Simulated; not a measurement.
# GaSiN2H7O: results and run times by method

GaSiN2H7O (SMILES N[SiH2][NH][GaH][OH]) has 12 atoms, and is taken here as neutral and with spin multiplicity 1. A run at the r²SCAN-D4/def2-SVP level (127 basis functions) needed 3.3 s, on 2 threads of an Arm Neoverse V2.

Neighbour distances include: Ga–O 1.71 Å, Ga–N 1.84 Å, Si–N 1.73 to 1.74 Å, Ga–H 1.52 Å. Single points, run with an electronic-structure code. Each run used 2 threads of an Arm Neoverse V2.
- r²SCAN-D4 (def2-SVP, 127 functions; no search from other starts): 3.3 s; energy −2402.75239 hartree, HOMO–LUMO gap 5.43 eV
- HF (STO-3G, 49 functions): 0.32 s; energy −2371.94519 hartree

No ratio is drawn from the two times, since the runs differ in settings.

The r²SCAN-D4/def2-SVP run was launched with `dft run input.yaml --threads 2 --pin off --max-ram 6090MiB --events-out events.jsonl --progress --plain --runs-dir runs`.

Each time is the wall time of a single run on a shared host, where other jobs can slow it. The program was a development build of December 2026, and later builds may differ in speed. Unless noted, its times include a search for a lower state from other starts. Results belong to these settings; their convergence is not shown here.
